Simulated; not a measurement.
# CH3STe at 3 levels of theory: results, times and hardware

CH3STe (SMILES C1[SH+][Te]1) has 6 atoms, and is taken here with a charge of +1 and with spin multiplicity 1. A run at the CCSD(T)/def2-TZVPP level (165 basis functions) needed 36 s, on 2 threads of an Arm Neoverse V2. Every run below took under a minute.

Neighbour distances include: Te–S 2.42 Å, C–Te 2.17 Å, C–S 1.80 Å, S–H 1.36 Å. Single points, run with an electronic-structure code. Each one ran with 2 threads of an Arm Neoverse V2.
- r²SCAN-D4 (def2-SVP, 73 functions; no search from other starts; core potential): 1.1 s; energy −705.69932 hartree
- HF (STO-3G, 44 functions): 0.22 s; energy −6979.23213 hartree

No cost ratio is given, since the runs differ in settings.

Another geometry was used too. Neighbour distances include: Te–S 2.48 Å, C–Te 2.15 Å, C–S 1.82 Å, S–H 1.36 Å. Single point, run with an electronic-structure code. Settings: def2-TZVPP (165 functions); core potential. CCSD(T) (10 frozen orbitals) took 36 s on 2 threads of an Arm Neoverse V2. Result: energy −704.71157 hartree, correlation energy −0.82994 hartree.

The CCSD(T)/def2-TZVPP run was launched with `dft run input.yaml --threads 2 --pin off --max-ram 4350MiB --events-out events.jsonl --progress --plain --runs-dir runs`.

Each time is the wall time of a single run on a host shared with other jobs, which makes it rough. The times of the program are those of a development build of December 2026. Unless noted, its times include a search for a lower state from other starts. The results hold for the settings shown, and need not be converged.
